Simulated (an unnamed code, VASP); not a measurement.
# Li15Ta16O48: results and run times by method

The system is a supercell of composition Li15Ta16O48 with a charge of −1 per cell.

Starting cell: 79 atoms, edges of 10.948 Å, angles of 56.2°, 10.70 Å³ per atom. Relaxations of the atoms, computed with the unnamed code. Settings: no spin polarisation.

| Method | Basis | k mesh | Gap (eV) | Wall time | Hardware |
| --- | --- | --- | --- | --- | --- |
| PBE | PAW, 420 eV | 2×2×2 shifted | 3.94 | 2.2 min | 8 threads, AMD EPYC 7R13 (Zen 3) |
| r²SCAN | PAW, 500 eV | 1×1×1 | 4.44 | 84 s | 8 threads, Intel Xeon Platinum 8488C (Sapphire Rapids) |

No cost ratio is given, since the runs differ in hardware and settings.

Another structure of this composition: 79 atoms, edges of 11.049 Å, angles of 56.1°, 10.97 Å³ per atom. Single point with forces, stress and fields on a grid, computed with VASP 6.6.1. Settings: plane waves to 520 eV with PAW (Li_sv, O, Ta_pv); a 1×1×1 k mesh; no spin polarisation; HSE06 (PRECFOCK = Fast). Result: largest force 0.348 eV/Å.

Each step of the HSE06 run was launched with `mpirun -np 1 vasp_gam > vasp.out`.

Each time is the wall time of a single run on a host shared with other jobs, which makes it rough. The unnamed code was a development build of December 2026, and later builds may differ in speed. Gaps lie between the cell's highest filled and lowest empty level on the k mesh. The 1×1×1 mesh is coarse, and a denser one would cost more. Results belong to these settings; their convergence is not shown here.
